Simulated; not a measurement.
# C3H11InSi at 11 levels of theory: results, times and hardware

C3H11InSi (SMILES C[Si](C)(C)[InH2]) has 16 atoms, and is taken here as neutral and with spin multiplicity 1. A run at the CCSD(T)/def2-SVP level (141 basis functions) needed 31 s, on 4 threads of an Arm Neoverse V1.

Neighbour distances: In–Si 2.59 Å, Si–C 1.88 Å, In–H 1.74 Å, C–H 1.09 Å. Single points, computed with an electronic-structure code. Settings: core potential. Hardware for each run: 4 threads of an Arm Neoverse V1.

| Method | Basis | Energy (hartree) | Correlation energy (hartree) | HOMO–LUMO gap (eV) | Dipole (D) | Wall time | Notes |
| --- | --- | --- | --- | --- | --- | --- | --- |
| LDA | def2-TZVPP (339 functions) | −597.97491 | – | 2.90 | – | 3.8 s |  |
| revPBE-D4 | def2-TZVPP (339 functions) | −600.61864 | – | 3.12 | – | 4.7 s |  |
| B97M-V | def2-TZVPP (339 functions) | −600.57022 | – | 3.29 | – | 22 s |  |
| r²SCAN-D4 | def2-TZVPP (339 functions) | −600.60228 | – | 3.49 | 1.74 | 12 s | also forces |
| HSE06-D4 | def2-TZVPP (339 functions) | −600.35157 | – | 4.02 | – | 9.0 s |  |
| PBE0-D4 | def2-TZVPP (339 functions) | −600.36873 | – | 4.77 | – | 8.0 s |  |
| r²SCAN0-D4 | def2-TZVPP (339 functions) | −600.55832 | – | 5.03 | – | 13 s |  |
| B2PLYP | def2-TZVPP (339 functions) | −600.17052 | – | – | – | 16 s | 12 frozen orbitals |
| MP2 | def2-TZVPP (339 functions) | −599.17323 | −0.95991 | – | – | 10 s | 12 frozen orbitals |
| RPA@PBE | def2-TZVPP (339 functions) | −599.74793 | −1.59896 | – | – | 19 s | 12 frozen orbitals |
| CCSD(T) | def2-SVP (141 functions) | −598.70042 | −0.72850 | – | – | 31 s | 12 frozen orbitals |

On like hardware and at like settings, B2PLYP/def2-TZVPP took about 4.1 times as long as LDA/def2-TZVPP, MP2/def2-TZVPP about 2.7 times and RPA@PBE/def2-TZVPP about 4.9 times. No ratio to LDA/def2-TZVPP is drawn for r²SCAN-D4/def2-TZVPP or CCSD(T)/def2-SVP, since the runs differ in settings.

The CCSD(T)/def2-SVP run was launched with `dft run in.yaml --threads 4 --pin off --events-out ev --progress --plain --max-ram 11315MiB`.

Each time is the wall time of a single run on a host shared with other jobs, which makes it rough. The times of the program are those of a development build of December 2026. Unless noted, its times include a search for a lower state from other starts. Results belong to these settings; their convergence is not shown here.
